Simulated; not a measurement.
# Sn3F6: results and run times by method

Sn3F6 has 9 atoms, and is taken here with a charge of +1 and with spin multiplicity 2. A run at the PBE0-D4/def2-SVP level (162 basis functions) needed 8.0 s, on 4 threads of an Arm Neoverse V1, building on an earlier run. Every run below took under ten seconds.

Neighbour distances: Sn–Sn 3.42 Å, Sn–F 2.09 to 2.32 Å. Single points, run with an electronic-structure code. Settings: def2-SVP (162 functions); unrestricted; no search from other starts; core potential; started from an earlier run. Each run used 4 threads of an Arm Neoverse V1.
- PBE-D4: 4.8 s; energy −1240.97690 hartree
- PBE0-D4: 8.0 s; energy −1240.96454 hartree

No ratio is drawn from the two times, because of a start from an earlier run.

The PBE0-D4 run was launched with `dft run in.yaml --threads 4 --pin off --events-out ev --progress --plain --max-ram 4787MiB`.

Times are wall-clock times, each measured once on a shared host, where other jobs can slow it. The times of the program are those of a development build of December 2026. The results hold for the settings shown, and need not be converged.
